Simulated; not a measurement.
# What r²SCAN and PBE0 cost for SnSiNH7O

SnSiNH7O (SMILES [NH3+][SnH-][O][SiH3]) has 11 atoms, and is taken here as neutral and with spin multiplicity 3, which need not be its ground state. A run at the PBE0/def2-TZVPD level (239 basis functions) finished in 15 s, on 2 threads of an Arm Neoverse V2. Every run below took under a minute.

Neighbour distances include: Sn–O 2.08 Å, Sn–N 2.38 Å, Si–O 1.64 Å, Sn–H 1.79 Å. Single point, run with an electronic-structure code. Settings: def2-TZVPD (239 functions); unrestricted; core potential. PBE0 took 15 s on 2 threads of an Arm Neoverse V2. Result: energy −637.73581 hartree.

Another geometry was used too. Neighbour distances include: Sn–O 2.06 Å, Sn–N 2.50 Å, Si–O 1.60 Å, Sn–H 1.89 Å. Single point, run with an electronic-structure code. Settings: def2-SVP (107 functions); unrestricted; no search from other starts; core potential. r²SCAN-D4 took 3.9 s on 2 threads of an Arm Neoverse V2. Result: energy −637.70050 hartree.

The PBE0/def2-TZVPD run was launched with `dft run input.yaml --threads 2 --pin off --max-ram 4350MiB --events-out events.jsonl --progress --plain --runs-dir runs`.

Each time is the wall time of a single run on a host shared with other jobs, which makes it rough. The program was a development build of December 2026, and later builds may differ in speed. Unless noted, its times include a search for a lower state from other starts. The results hold for the settings shown, and need not be converged.
